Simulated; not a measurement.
# Timings for CH3Al2Si: HF and r²SCAN

CH3Al2Si has 7 atoms, and is taken here as neutral and with spin multiplicity 2. A run at the r²SCAN-D4/def2-SVP level (83 basis functions) needed 3.6 s, on 1 thread of an Intel Xeon 6975P-C (Granite Rapids).

Neighbour distances include: Al–Si 2.54 to 2.60 Å, Al–Al 2.65 Å, Si–C 1.90 Å, Al–C 2.04 Å. Single points, run with an electronic-structure code. Settings: unrestricted. Hardware for each run: 1 thread of an Intel Xeon 6975P-C (Granite Rapids).
- r²SCAN-D4 (def2-SVP, 83 functions; no search from other starts): 3.6 s; energy −813.76055 hartree
- HF (STO-3G, 35 functions): 0.40 s; energy −802.58012 hartree

No cost ratio is given, since the runs differ in settings.

The r²SCAN-D4/def2-SVP run was launched with `dft run input.yaml --threads 1 --pin off --max-ram 2610MiB --events-out events.jsonl --progress --plain --runs-dir runs`.

Each time is the wall time of a single run on a shared host, where other jobs can slow it. The times of the program are those of a development build of December 2026. Unless noted, its times include a search for a lower state from other starts. Results belong to these settings; their convergence is not shown here.
